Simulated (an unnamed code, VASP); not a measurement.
The cost of calculations on MoH3

The system is a crystal of composition MoH3. A run at the r²SCAN level (4 atoms, 14×14×12 k mesh) took 18 s in the unnamed code, on 1 thread of an Arm Neoverse V2.

Starting cell: 4 atoms, space group Cmmm, edges of 2.721, 2.721 and 4.098 Å, angles of 90°, 90° and 112°, 7.04 Å³ per atom. Relaxation of cell and atoms, run with VASP 6.6.1. Settings: plane waves to 600 eV with PAW (H, Mo_sv); a 6×6×4 k mesh; no spin polarisation; PBE. Result: relaxed volume 6.86 Å³/atom, no gap.

Another cell: 4 atoms, space group Cmmm, edges of 3.462, 3.462 and 2.779 Å, angles of 90°, 90° and 128.6°, 6.50 Å³ per atom. Single point with forces and stress, run with the unnamed code. Settings: plane waves to 500 eV with PAW; a 14×14×12 k mesh; no spin polarisation. r²SCAN took 18 s on 1 thread of an Arm Neoverse V2. Result: no gap, pressure −2.6 GPa, largest force 0.010 eV/Å.

The r²SCAN run was launched with:
    dft run input.yaml --threads 1 --pin off --max-ram 2560MiB --backend cpu --events-out ev --progress --plain --runs-dir out

Each time is the wall time of a single run on a host shared with other jobs, which makes it rough. The times of the unnamed code are those of a development build of December 2026. The results hold for the settings shown, and need not be converged.
